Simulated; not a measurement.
The cost of calculations on CHOSi

CHOSi has 4 atoms, and is taken here with a charge of +1 and with spin multiplicity 3, which need not be its ground state. A run at the CCSDT(Q)/cc-pVTZ level (108 basis functions) took 2.4 min, on one NVIDIA H100 GPU and 2 threads of an AMD EPYC 7R13 (Zen 3). Every run below took under five minutes.

Neighbour distances: Si–O 1.70 Å, C–O 1.27 Å, Si–H 1.50 Å. Single points, computed with an electronic-structure code.

Method            Basis                       Energy (hartree)  Correlation energy (hartree)  Wall time  Hardware                                            Notes
LDA               cc-pVTZ (108 functions)     −400.92877        –                             16 s       1 × NVIDIA H100 + 2 threads, AMD EPYC 7R13 (Zen 3)  unrestricted
PBE               cc-pVTZ (108 functions)     −402.71764        –                             17 s       1 × NVIDIA H100 + 2 threads, AMD EPYC 7R13 (Zen 3)  unrestricted
r²SCAN            cc-pVTZ (108 functions)     −402.90674        –                             18 s       1 × NVIDIA H100 + 2 threads, AMD EPYC 7R13 (Zen 3)  unrestricted
HF                cc-pVTZ (108 functions)     −401.87105        –                             6.5 s      1 thread, AMD EPYC 7R13 (Zen 3)                     unrestricted
B3LYP             cc-pVTZ (108 functions)     −403.00743        –                             13 s       1 × NVIDIA H100 + 2 threads, AMD EPYC 7R13 (Zen 3)  unrestricted
PBE0              cc-pVTZ (108 functions)     −402.73451        –                             12 s       1 × NVIDIA H100 + 2 threads, AMD EPYC 7R13 (Zen 3)  unrestricted
ωB97M-V           cc-pVTZ (108 functions)     −402.93319        –                             17 s       1 × NVIDIA H100 + 2 threads, AMD EPYC 7R13 (Zen 3)  unrestricted
B2PLYP            cc-pVTZ (108 functions)     −402.78866        –                             19 s       1 × NVIDIA H100 + 2 threads, AMD EPYC 7R13 (Zen 3)  7 frozen orbitals; unrestricted
MP2               cc-pVDZ (51 functions)      −402.16869        −0.34686                      0.39 s     1 thread, Arm Neoverse V2                           no frozen orbitals; unrestricted; no search from other starts
RPA@PBE           cc-pVTZ (108 functions)     −402.54802        −0.72339                      25 s       1 × NVIDIA H100 + 2 threads, AMD EPYC 7R13 (Zen 3)  7 frozen orbitals; unrestricted
SC-NEVPT2(10,10)  cc-pVDZ (51 functions)      −402.14703        –                             28 s       1 thread, Arm Neoverse V2                           frozen core; restricted open-shell
CCSD(T)           cc-pVTZ (108 functions)     −402.33049        −0.45942                      12 s       1 × NVIDIA H100 + 2 threads, AMD EPYC 7R13 (Zen 3)  7 frozen orbitals; unrestricted
CCSD(T)           def2-QZVPP (214 functions)  −402.37196        −0.48540                      70 s       4 threads, Arm Neoverse V2                          7 frozen orbitals; unrestricted
CCSDT(Q)          cc-pVTZ (108 functions)     −402.33321        −0.46215                      2.4 min    1 × NVIDIA H100 + 2 threads, AMD EPYC 7R13 (Zen 3)  7 frozen orbitals; unrestricted

No ratio to PBE/cc-pVTZ is drawn for the higher levels, because of different hardware or settings or searches for a lower state. CCSDT(Q)/cc-pVTZ lies 2.72 millihartree below CCSD(T)/cc-pVTZ.

The CCSDT(Q)/cc-pVTZ run was launched with:
    dft run in.yaml --threads 2 --pin off --events-out ev --progress --plain --max-ram 24576MiB --backend cuda --devices 0, --max-vram 18GiB

Each time is the wall time of a single run on a host shared with other jobs, which makes it rough. Other jobs may have used the GPU too. The program was a development build of December 2026, and later builds may differ in speed. Unless noted, its times include a search for a lower state from other starts. Results belong to these settings; their convergence is not shown here.
